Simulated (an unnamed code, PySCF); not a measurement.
# How long does CCSD(T) take for Si2F6?

Si2F6 (SMILES F[Si](F)(F)[Si](F)(F)F) has 8 atoms, and is taken here as neutral and with spin multiplicity 1. A run at the CCSD(T)/def2-TZVPP level (270 basis functions) needed 9.0 s in the unnamed code, on one NVIDIA H100 GPU and 2 threads of an AMD EPYC 7R13 (Zen 3).

Neighbour distances: Si–Si 2.33 Å, Si–F 1.57 Å. Single points, computed with the unnamed code.

| Method | Basis | Energy (hartree) | Correlation energy (hartree) | HOMO–LUMO gap (eV) | Wall time | Hardware | Notes |
| --- | --- | --- | --- | --- | --- | --- | --- |
| BLYP-D4 | def2-TZVPP (270 functions) | −1178.73658 | – | 7.21 | 3.4 s | 2 threads, AMD EPYC 7R13 (Zen 3) |  |
| revPBE-D4 | def2-TZVPP (270 functions) | −1178.43105 | – | 7.17 | 3.4 s | 2 threads, AMD EPYC 7R13 (Zen 3) |  |
| B97M-V | def2-TZVPP (270 functions) | −1178.39767 | – | 7.63 | 13 s | 2 threads, AMD EPYC 7R13 (Zen 3) |  |
| r²SCAN-D4 | def2-TZVPP (270 functions) | −1178.47553 | – | 7.76 | 8.6 s | 2 threads, AMD EPYC 7R13 (Zen 3) | also forces |
| HSE06-D4 | def2-TZVPP (270 functions) | −1177.91691 | – | 8.73 | 7.5 s | 2 threads, AMD EPYC 7R13 (Zen 3) |  |
| PBE0-D4 | def2-TZVPP (270 functions) | −1177.95348 | – | 9.52 | 6.0 s | 2 threads, AMD EPYC 7R13 (Zen 3) |  |
| r²SCAN0-D4 | def2-TZVPP (270 functions) | −1178.38793 | – | 9.93 | 9.5 s | 2 threads, AMD EPYC 7R13 (Zen 3) |  |
| PBE-QIDH | def2-TZVPP (270 functions) | −1177.72096 | – | – | 11 s | 2 threads, AMD EPYC 7R13 (Zen 3) | 16 frozen orbitals |
| MP2 | def2-QZVPP (482 functions) | −1177.15207 | −1.86919 | – | 3.6 s | 1 × NVIDIA H100 + 2 threads, AMD EPYC 7R13 (Zen 3) | 16 frozen orbitals |
| RPA@PBE | def2-TZVPP (270 functions) | −1177.66338 | −2.54040 | – | 9.1 s | 2 threads, AMD EPYC 7R13 (Zen 3) | 16 frozen orbitals |
| CCSD(T) | def2-TZVPP (270 functions) | −1176.99262 | −1.75847 | – | 9.0 s | 1 × NVIDIA H100 + 2 threads, AMD EPYC 7R13 (Zen 3) | 16 frozen orbitals |

On like hardware and at like settings, r²SCAN0-D4/def2-TZVPP took about 0.76 times as long as B97M-V/def2-TZVPP, PBE-QIDH/def2-TZVPP about 0.88 times and RPA@PBE/def2-TZVPP about 0.72 times. A ratio under one can come from fewer iterations or a quieter host. No ratio to B97M-V/def2-TZVPP is drawn for the other higher levels, because of different hardware or settings or possibly different loads on the hosts.

Another geometry was used too. Neighbour distances: Si–Si 2.33 Å, Si–F 1.58 Å. Single points, run with PySCF 2.14.0. Settings: density fitting. Each one ran with 4 threads of an Arm Neoverse V2.

| Method | Basis | Energy (hartree) | Correlation energy (hartree) | HOMO–LUMO gap (eV) | Notes |
| --- | --- | --- | --- | --- | --- |
| PBE-D4 | def2-TZVPP (270 functions) | −1177.90359 | – | 7.10 |  |
| r²SCAN-D4 | def2-TZVPP (270 functions) | −1178.47559 | – | 7.74 |  |
| PBE0-D4 | def2-TZVPP (270 functions) | −1177.95338 | – | 9.50 |  |
| B2PLYP | def2-TZVPP (270 functions) | −1178.22531 | – | – | 16 frozen orbitals |
| MP2 | cc-pVTZ (248 functions) | −1176.90119 | −1.71504 | – | 16 frozen orbitals |

The CCSD(T)/def2-TZVPP run was launched with `dft run in.yaml --threads 2 --pin off --events-out ev --progress --plain --max-ram 22528MiB --backend cuda --devices 0, --max-vram 18GiB`.

Each time is the wall time of a single run on a shared host, where other jobs can slow it. Other jobs may have used the GPU too. The unnamed code was a development build of December 2026, and later builds may differ in speed. Unless noted, its times include a search for a lower state from other starts. Results belong to these settings; their convergence is not shown here.
